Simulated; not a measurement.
# CH5F2GaSi at 2 levels of theory: results, times and hardware

CH5F2GaSi has 10 atoms, and is taken here with a charge of −1 and with spin multiplicity 2. A run at the MP2/def2-TZVPP level (253 basis functions) needed 78 s, on 4 threads of an Arm Neoverse V2.

Neighbour distances include: Ga–F 1.75 Å, Ga–C 1.93 Å, Si–C 1.88 Å, Si–H 1.49 Å. Single points, run with an electronic-structure code. Settings: restricted open-shell. Hardware for each run: 4 threads of an Arm Neoverse V2.

| Method | Basis | Energy (hartree) | Correlation energy (hartree) | Wall time | Notes |
| --- | --- | --- | --- | --- | --- |
| HF | aug-cc-pVTZ (362 functions) | −2452.07192 | – | 14 s | no search from other starts |
| MP2 | def2-TZVPP (253 functions) | −2453.40203 | −1.40469 | 78 s | no frozen orbitals; also forces |

No ratio is drawn from the two times, since the runs differ in settings.

The MP2/def2-TZVPP run was launched with `dft run in.yaml --threads 4 --pin off --events-out ev --progress --plain --max-ram 10444MiB`.

Each time is the wall time of a single run on a host shared with other jobs, which makes it rough. The program was a development build of December 2026, and later builds may differ in speed. Unless noted, its times include a search for a lower state from other starts. Results belong to these settings; their convergence is not shown here.
